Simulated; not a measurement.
# Timings for AuZn32O32: PBEsol and HSE06

The system is a supercell of composition AuZn32O32 with a charge of +1 per cell. A run at the HSE06 level (65 atoms, 1×1×1 shifted k mesh) finished in 16 s, on one NVIDIA GB200 GPU and 8 threads of an Arm Neoverse V2.

Cell: 65 atoms, edges of 9.097 Å, angles of 90°, 11.58 Å³ per atom. Single point with forces, populations and analysis of states, computed with an electronic-structure code. Settings: plane waves to 420 eV with PAW; a 1×1×1 shifted k mesh; no spin polarisation; symmetry off. HSE06 took 16 s on one NVIDIA GB200 GPU and 8 threads of an Arm Neoverse V2. Result: gap 3.52 eV, largest force 0.339 eV/Å.

Starting cell: 65 atoms, edges of 9.097 Å, angles of 90°, 11.58 Å³ per atom. Its atoms' positions may differ from those above. Relaxation of the atoms, run with an electronic-structure code. Further output: populations. Settings: plane waves to 420 eV with PAW; a 1×1×1 shifted k mesh; no spin polarisation; symmetry off. PBEsol took 8.2 s on one NVIDIA GB200 GPU and 8 threads of an Arm Neoverse V2. Result: gap 1.89 eV.

The HSE06 run was launched with `dft run in.yaml --threads 8 --pin off --max-ram 118750MiB --runs-dir r --events-out ev --progress --plain --backend cuda --devices 0, --max-vram 170GiB`.

Times are wall-clock times, each measured once on a shared host, where other jobs can slow it. Other jobs may have used the GPU too. The program was a development build of December 2026, and later builds may differ in speed. Gaps lie between the cell's highest filled and lowest empty level on the k mesh. The results hold for the settings shown, and need not be converged.
